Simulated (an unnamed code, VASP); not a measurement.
# How long does HSE06 take for CaIr2?

The system is a crystal of composition CaIr2. A run at the HSE06 level (6 atoms, 3×3×3 k mesh) took 22 min in VASP, with 1 MPI rank on an Intel Xeon Platinum 8488C (Sapphire Rapids).

Starting cell: 6 atoms, space group Fd-3m, edges of 5.333 Å, angles of 60°, 17.88 Å³ per atom. Relaxations of cell and atoms, run with the unnamed code. Settings: no spin polarisation.
- PBE (plane waves to 420 eV with PAW; 8×8×8 mesh; also fields on a grid): relaxed volume 18.13 Å³/atom, no gap
- PBEsol (plane waves to 420 eV with PAW; 8×8×8 mesh; also fields on a grid): relaxed volume 17.47 Å³/atom, no gap
- r²SCAN (plane waves to 500 eV with PAW; 8×8×8 mesh): relaxed volume 17.77 Å³/atom, no gap
- r²SCAN (plane waves to 500 eV with PAW; 10×10×10 mesh): relaxed volume 17.77 Å³/atom, no gap

No ratio to PBE is drawn for r²SCAN (8×8×8 mesh) or r²SCAN (10×10×10 mesh), since the runs differ in hardware and settings.

Another cell: 6 atoms, space group Fd-3m, edges of 5.351 Å, angles of 60°, 18.05 Å³ per atom. Single point with fields on a grid, run with VASP 6.6.1. Settings: plane waves to 400 eV with PAW (Ca_sv, Ir); a 3×3×3 k mesh; no spin polarisation. HSE06 took 22 min with 1 MPI rank on an Intel Xeon Platinum 8488C (Sapphire Rapids). Result: no gap, pressure −2.3 GPa.

The time of HSE06 includes a first step with PBE, which took 12 s.

Each step of the HSE06 run was launched with `mpirun -np 1 vasp_std > vasp.out`.

Each time is the wall time of a single run on a shared host, where other jobs can slow it. The 3×3×3 mesh is coarse, and a denser one would cost more. Results belong to these settings; their convergence is not shown here.
